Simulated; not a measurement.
# N2H3O at 3 levels of theory: results, times and hardware

N2H3O (SMILES NN[O]) has 6 atoms, and is taken here as neutral and with spin multiplicity 2. A run at the CCSD(T)/def2-TZVP level (111 basis functions) took 44 s, on 1 thread of an Arm Neoverse V1. Every run below took under a minute.

Neighbour distances: N–O 1.25 Å, N–N 1.39 Å, N–H 1.02 Å. Single points, run with an electronic-structure code. Settings: unrestricted. Each one ran with 1 thread of an Arm Neoverse V1.

| Method | Basis | Energy (hartree) | Correlation energy (hartree) | Dipole (D) | Wall time | Notes |
| --- | --- | --- | --- | --- | --- | --- |
| PBE0 | def2-TZVPD (141 functions) | −186.30335 | – | 1.82 | 5.4 s | also forces |
| CCSD(T) | def2-TZVP (111 functions) | −186.14766 | −0.66984 | – | 44 s | 3 frozen orbitals |

No cost ratio is given, since the runs differ in settings.

Another geometry was used too. Neighbour distances: N–O 1.27 Å, N–N 1.40 Å, N–H 1.02 to 1.03 Å. Single point, run with an electronic-structure code. Settings: def2-SVP (57 functions); unrestricted; no search from other starts. r²SCAN-D4 took 2.0 s on 1 thread of an Arm Neoverse V1. Result: energy −186.17966 hartree.

The CCSD(T)/def2-TZVP run was launched with `dft run input.yaml --threads 1 --pin off --max-ram 2610MiB --events-out events.jsonl --progress --plain --runs-dir runs`.

Times are wall-clock times, each measured once on a shared host, where other jobs can slow it. The times of the program are those of a development build of December 2026. Unless noted, its times include a search for a lower state from other starts. Results belong to these settings; their convergence is not shown here.
